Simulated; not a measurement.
# C2H4S at 11 levels of theory: results, times and hardware

C2H4S (SMILES C#C.S) has 7 atoms, and is taken here as neutral and with spin multiplicity 1. A run at the CCSD(T)/def2-TZVPPD level (193 basis functions) took 32 s, on 2 threads of an Arm Neoverse V1. Every run below took under a minute.

Neighbour distances: C–C 1.20 Å, S–H 1.34 Å, C–H 1.06 to 1.07 Å. No bond of normal length joins H2S and C2H2, which come within 2.79 Å. Single points, run with an electronic-structure code. Hardware for each run: 2 threads of an Arm Neoverse V1.

| Method | Basis | Energy (hartree) | Correlation energy (hartree) | HOMO–LUMO gap (eV) | Wall time | Notes |
| --- | --- | --- | --- | --- | --- | --- |
| BLYP-D4 | def2-TZVPPD (193 functions) | −476.74119 | – | – | 1.9 s |  |
| PBE-D4 | def2-TZVPPD (193 functions) | −476.48646 | – | – | 1.4 s |  |
| B97M-V | def2-TZVPPD (193 functions) | −476.66534 | – | – | 7.0 s |  |
| r²SCAN-D4 | def2-TZVPPD (193 functions) | −476.68510 | – | – | 3.2 s |  |
| HF | STO-3G (23 functions) | −470.16679 | – | – | 0.10 s |  |
| HSE06-D4 | def2-TZVPPD (193 functions) | −476.51256 | – | – | 2.6 s |  |
| PBE0-D4 | def2-TZVPPD (193 functions) | −476.52511 | – | 7.73 | 2.2 s |  |
| ωB97M-V | def2-TZVPPD (193 functions) | −476.70282 | – | – | 7.5 s |  |
| B2PLYP | def2-TZVPPD (193 functions) | −476.57159 | – | – | 4.5 s | 7 frozen orbitals |
| MP2 | def2-QZVPPD (337 functions) | −476.11340 | −0.53769 | – | 11 s | 7 frozen orbitals |
| CCSD(T) | def2-TZVPPD (193 functions) | −476.12600 | −0.56455 | – | 32 s | 7 frozen orbitals |

At the same numerical settings on the same kind of machine, ωB97M-V/def2-TZVPPD took about 5.2 times as long as PBE-D4/def2-TZVPPD, B2PLYP/def2-TZVPPD about 3.1 times and CCSD(T)/def2-TZVPPD about 22 times. No ratio to PBE-D4/def2-TZVPPD is drawn for MP2/def2-QZVPPD, since the runs differ in settings.

The CCSD(T)/def2-TZVPPD run was launched with `dft run in.yaml --threads 2 --pin off --events-out ev --progress --plain --max-ram 5222MiB`.

Each time is the wall time of a single run on a host shared with other jobs, which makes it rough. The program was a development build of December 2026, and later builds may differ in speed. Unless noted, its times include a search for a lower state from other starts. Results belong to these settings; their convergence is not shown here.
